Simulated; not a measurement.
# What PBE and PBE0 cost for C48H24ClMnN8

C48H24ClMnN8 has 82 atoms, and is taken here with a charge of +1 and with spin multiplicity 6, which need not be its ground state. A run at the PBE0-D4/def2-TZVP level (1962 basis functions) took 44 s, on one NVIDIA H100 GPU and 11 threads of an AMD EPYC 7R13 (Zen 3). Every run below took under a minute.

Neighbour distances include: Mn–Cl 2.28 Å, Mn–N 1.99 Å, C–N 1.32 to 1.38 Å, C–C 1.39 to 1.46 Å. Single points, computed with an electronic-structure code. Settings: def2-TZVP (1962 functions); unrestricted; no search from other starts; density fitting. Each run used one NVIDIA H100 GPU and 11 threads of an AMD EPYC 7R13 (Zen 3).
- PBE-D4 (started from an earlier run): 18 s; energy −3890.66403 hartree
- r²SCAN-D4 (started from an earlier run): 22 s; energy −3892.47864 hartree
- PBE0-D4: 44 s; energy −3890.78560 hartree

No ratio to PBE-D4 is drawn for r²SCAN-D4 or PBE0-D4, because of different settings or a start from an earlier run.

The PBE0-D4 run was launched with `dft run in.yaml --threads 11 --pin off --events-out ev --progress --plain --max-ram 110592MiB --backend cuda --devices 0, --max-vram 75GiB`.

Times are wall-clock times, each measured once on a host shared with other jobs, which makes it rough. The times of the program are those of a development build of December 2026. Results belong to these settings; their convergence is not shown here.
